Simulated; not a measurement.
# What PBE and CCSD(T) cost for V2O4

V2O4 has 6 atoms, and is taken here with a charge of +1 and with spin multiplicity 2. A run at the CCSD(T)/def2-SVP level (118 basis functions) took 2.2 min, on 4 threads of an Arm Neoverse V2, building on an earlier run. Every run below took under five minutes.

Neighbour distances: V–V 2.38 Å, V–O 1.90 to 2.10 Å, O–O 1.43 Å. Single points, run with an electronic-structure code. Settings: unrestricted; no search from other starts; started from an earlier run. Each run used 4 threads of an Arm Neoverse V2.

| Method | Basis | Energy (hartree) | Correlation energy (hartree) | Wall time | Notes |
| --- | --- | --- | --- | --- | --- |
| PBE-D4 | def2-TZVP (214 functions) | −2188.00626 | – | 8.0 s | also forces |
| revPBE-D4 | def2-TZVP (214 functions) | −2188.46856 | – | 8.0 s |  |
| r²SCAN-D4 | def2-TZVP (214 functions) | −2188.54634 | – | 18 s |  |
| PBE0-D4 | def2-TZVP (214 functions) | −2187.98174 | – | 20 s |  |
| r²SCAN0-D4 | def2-TZVP (214 functions) | −2188.40486 | – | 53 s |  |
| ωB97M-V | def2-TZVP (214 functions) | −2188.50268 | – | 1.8 min |  |
| MP2 | def2-TZVP (214 functions) | −2186.65590 | −1.60064 | 12 s | 14 frozen orbitals |
| CCSD(T) | def2-SVP (118 functions) | −2185.72968 | −1.30789 | 2.2 min | 14 frozen orbitals |

No ratio to PBE-D4/def2-TZVP is drawn for the higher levels, since the runs differ in settings. ⟨S²⟩ of the unrestricted determinant reaches 2.75, against 0.75 for a pure spin state.

The CCSD(T)/def2-SVP run was launched with `dft run in.yaml --threads 4 --pin off --events-out ev --progress --plain --max-ram 4787MiB`.

Each time is the wall time of a single run on a host shared with other jobs, which makes it rough. The program was a development build of December 2026, and later builds may differ in speed. The results hold for the settings shown, and need not be converged.
